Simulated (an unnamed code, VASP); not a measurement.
What PBE and r²SCAN cost for FeIr2

The system is a crystal of composition FeIr2. A relaxation of cell and atoms at the r²SCAN level (6 atoms, 6×6×6 k mesh) took 56 min in VASP, with 1 MPI rank on an AMD EPYC (Zen 5).

Starting cell: 6 atoms, space group Fd-3m, edges of 4.940 Å, angles of 60°, 14.20 Å³ per atom. Relaxation of cell and atoms, computed with VASP 6.6.1. Further output: populations. Settings: plane waves to 660 eV with PAW (Fe, Ir); a 6×6×6 k mesh; spin-polarised. r²SCAN took 56 min with 1 MPI rank on an AMD EPYC (Zen 5). Result: relaxed volume 15.67 Å³/atom, no gap, net moment 9.57 μB.

The time of r²SCAN includes a first relaxation with PBE, which took 20 min.

Starting cell: 6 atoms, space group Fd-3m, edges of 4.756 Å, angles of 60°, 12.68 Å³ per atom. Relaxation of cell and atoms, run with the unnamed code. Further output: populations. Settings: plane waves to 420 eV with PAW; a 4×4×4 k mesh; spin-polarised; PBE. Result: relaxed volume 15.80 Å³/atom, no gap, net moment 8.39 μB.

Each step of the r²SCAN run was launched with:
    mpirun -np 1 vasp_std > vasp.out

Times are wall-clock times, each measured once on a shared host, where other jobs can slow it. The results hold for the settings shown, and need not be converged.
